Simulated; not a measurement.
# The cost of calculations on Na2Sn

Na2Sn has 3 atoms, and is taken here as neutral and with spin multiplicity 1. A run at the CCSD(T)/def2-TZVPP level (114 basis functions) needed 6.5 s, on 4 threads of an Arm Neoverse V2, building on an earlier run.

Neighbour distances: Na–Sn 3.03 Å, Na–Na 4.07 Å. Single points, computed with an electronic-structure code. Settings: core potential; started from an earlier run. Each run used 4 threads of an Arm Neoverse V2.

| Method | Basis | Energy (hartree) | Correlation energy (hartree) | HOMO–LUMO gap (eV) | Wall time | Notes |
| --- | --- | --- | --- | --- | --- | --- |
| LDA | def2-TZVP (114 functions) | −536.85824 | – | 0.15 | 0.50 s | no search from other starts |
| PBE-D4 | def2-TZVP (114 functions) | −538.65371 | – | 0.23 | 0.91 s | no search from other starts |
| r²SCAN-D4 | def2-TZVP (114 functions) | −538.89289 | – | 0.42 | 1.9 s | no search from other starts |
| HF | def2-TZVP (114 functions) | −537.05153 | – | 5.06 | 0.50 s | no search from other starts |
| BHLYP-D4 | def2-TZVP (114 functions) | −538.79730 | – | 2.94 | 1.2 s | no search from other starts |
| HSE06-D4 | def2-TZVP (114 functions) | −538.67430 | – | 0.90 | 1.1 s | no search from other starts |
| PBE0-D4 | def2-TZVP (114 functions) | −538.68497 | – | 1.63 | 1.5 s |  |
| MP2 | def2-TZVP (114 functions) | −537.70292 | −0.65136 | – | 0.95 s | 6 frozen orbitals; no search from other starts |
| RPA@PBE | def2-TZVP (114 functions) | −537.97977 | −0.95173 | – | 3.3 s | 6 frozen orbitals; no search from other starts |
| CCSD(T) | def2-TZVPP (114 functions) | −537.72914 | −0.67758 | – | 6.5 s | 6 frozen orbitals; no search from other starts |

No ratio to PBE-D4/def2-TZVP is drawn for the higher levels, because of different settings or a start from an earlier run.

The CCSD(T)/def2-TZVPP run was launched with `dft run in.yaml --threads 4 --pin off --events-out ev --progress --plain --max-ram 3916MiB`.

Each time is the wall time of a single run on a host shared with other jobs, which makes it rough. The program was a development build of December 2026, and later builds may differ in speed. Unless noted, its times include a search for a lower state from other starts. Results belong to these settings; their convergence is not shown here.
